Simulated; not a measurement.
# How long does CCSD(T) take for C3H7Cl3OZr?

C3H7Cl3OZr has 15 atoms, and is taken here as neutral and with spin multiplicity 1. A run at the CCSD(T)/def2-SVP level (176 basis functions) finished in 2.0 min, on 4 threads of an Arm Neoverse V2, building on an earlier run. Every run below took under five minutes.

Neighbour distances include: Zr–Cl 2.36 Å, Zr–O 1.88 Å, C–O 1.43 Å, C–C 1.53 Å. Single points, run with an electronic-structure code. Settings: no search from other starts. Hardware for each run: 4 threads of an Arm Neoverse V2.

| Method | Basis | Energy (hartree) | Correlation energy (hartree) | HOMO–LUMO gap (eV) | Wall time | Notes |
| --- | --- | --- | --- | --- | --- | --- |
| BLYP-D4 | def2-TZVP (317 functions) | −1621.77150 | – | 4.90 | 6.5 s | core potential; started from an earlier run |
| PBE-D4 | def2-TZVP (317 functions) | −1621.07472 | – | 4.88 | 5.5 s | core potential; started from an earlier run |
| r²SCAN-D4 | def2-TZVP (317 functions) | −1621.68820 | – | 5.33 | 12 s | core potential; started from an earlier run |
| HF | STO-3G (81 functions) | −5057.60160 | – | 14.88 | 0.65 s |  |
| PBE0-D4 | def2-TZVP (317 functions) | −1621.17368 | – | 7.07 | 11 s | core potential; started from an earlier run |
| MP2 | def2-TZVP (317 functions) | −1619.62534 | −1.60690 | – | 10 s | 19 frozen orbitals; core potential; started from an earlier run |
| RPA@PBE | def2-TZVP (317 functions) | −1620.46774 | −2.56114 | – | 16 s | 19 frozen orbitals; core potential; started from an earlier run |
| CCSD(T) | def2-SVP (176 functions) | −1618.69505 | −1.36585 | – | 2.0 min | 19 frozen orbitals; core potential; started from an earlier run |

No ratio to PBE-D4/def2-TZVP is drawn for the higher levels, because of different settings or a start from an earlier run.

The CCSD(T)/def2-SVP run was launched with `dft run in.yaml --threads 4 --pin off --events-out ev --progress --plain --max-ram 4787MiB`.

Times are wall-clock times, each measured once on a shared host, where other jobs can slow it. The times of the program are those of a development build of December 2026. Results belong to these settings; their convergence is not shown here.
